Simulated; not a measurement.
# Si2N: results and run times by method

The system is a crystal of composition Si2N. A run at the r²SCAN level (12 atoms, 4×12×4 k mesh) needed 19 s, on 1 thread of an AMD EPYC 9R45 (Zen 5). Every run below took under a minute.

Cell: 12 atoms, space group Pnma, edges of 7.299, 2.805 and 8.182 Å, angles of 90°, 13.96 Å³ per atom. Single points with forces and stress, computed with an electronic-structure code. Settings: a 4×12×4 k mesh; no spin polarisation. Each one ran with 1 thread of an AMD EPYC 9R45 (Zen 5).

| Method | Basis | Gap (eV) | Pressure (GPa) | Largest force (eV/Å) | Wall time | Notes |
| --- | --- | --- | --- | --- | --- | --- |
| PBE | PAW, 420 eV | none | 0.0 | 0.001 | 43 s | also bands on a path, DOS, populations and fields on a grid |
| r²SCAN | PAW, 500 eV | none | −3.1 | 0.256 | 19 s |  |

No cost ratio is given, since the runs differ in settings.

The r²SCAN run was launched with `dft run input.yaml --threads 1 --pin off --max-ram 2560MiB --backend cpu --events-out ev --progress --plain --runs-dir out`.

Each time is the wall time of a single run on a shared host, where other jobs can slow it. The times of the program are those of a development build of December 2026. Results belong to these settings; their convergence is not shown here.
